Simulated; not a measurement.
What HF and r²SCAN cost for AlSi2NH3Cl

AlSi2NH3Cl has 8 atoms, and is taken here as neutral and with spin multiplicity 1. A run at the r²SCAN-D4/def2-SVP level (101 basis functions) finished in 1.5 s, on 2 threads of an Intel Xeon Platinum 8375C (Ice Lake). Every run below took under ten seconds.

Neighbour distances include: Al–Cl 2.05 Å, Si–Si 2.28 Å, Al–Si 2.50 to 2.87 Å, Si–N 1.71 Å. Single points, computed with an electronic-structure code. Each run used 2 threads of an Intel Xeon Platinum 8375C (Ice Lake).

Method     Basis                     Energy (hartree)  HOMO–LUMO gap (eV)  Wall time  Notes
r²SCAN-D4  def2-SVP (101 functions)  −1337.61214       1.14                1.5 s      no search from other starts
HF         STO-3G (44 functions)     −1320.30391       –                   0.28 s

No cost ratio is given, since the runs differ in settings.

The r²SCAN-D4/def2-SVP run was launched with:
    dft run input.yaml --threads 2 --pin off --max-ram 4350MiB --events-out events.jsonl --progress --plain --runs-dir runs

Each time is the wall time of a single run on a shared host, where other jobs can slow it. The times of the program are those of a development build of December 2026. Unless noted, its times include a search for a lower state from other starts. Results belong to these settings; their convergence is not shown here.
